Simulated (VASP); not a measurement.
# The cost of calculations on NaGaN2H8F6

The system is a crystal of composition NaGaN2H8F6. A run at the r²SCAN level (18 atoms, 4×4×4 k mesh) finished in 5.1 min in VASP, with 1 MPI rank on an Intel Xeon Platinum 8488C (Sapphire Rapids). Every run below took under ten minutes.

Cell: 18 atoms, space group Fm-3m, edges of 6.061 Å, angles of 60°, 8.75 Å³ per atom. Single points with forces, stress and field gradients, run with VASP 6.6.1. Settings: plane waves to 520 eV with PAW (F, Ga_d, H, N, Na_pv); a 4×4×4 k mesh; no spin polarisation. Each one ran with 1 MPI rank on an Intel Xeon Platinum 8488C (Sapphire Rapids).

| Method | Gap (eV) | Pressure (GPa) | Largest force (eV/Å) | Wall time |
| --- | --- | --- | --- | --- |
| PBE | 5.85 | 0.8 | 0.051 | 2.2 min |
| r²SCAN | 6.64 | −3.5 | 0.325 | 5.1 min |

No cost ratio is given, since the runs differ in settings. The gap is 0.79 eV wider with r²SCAN than with PBE. The time of r²SCAN includes a first step with PBE, which took 71 s.

Each step of the r²SCAN run was launched with `mpirun -np 1 vasp_std > vasp.out`.

Times are wall-clock times, each measured once on a shared host, where other jobs can slow it. Gaps are read on the k mesh, which can miss the band edges. Results belong to these settings; their convergence is not shown here.
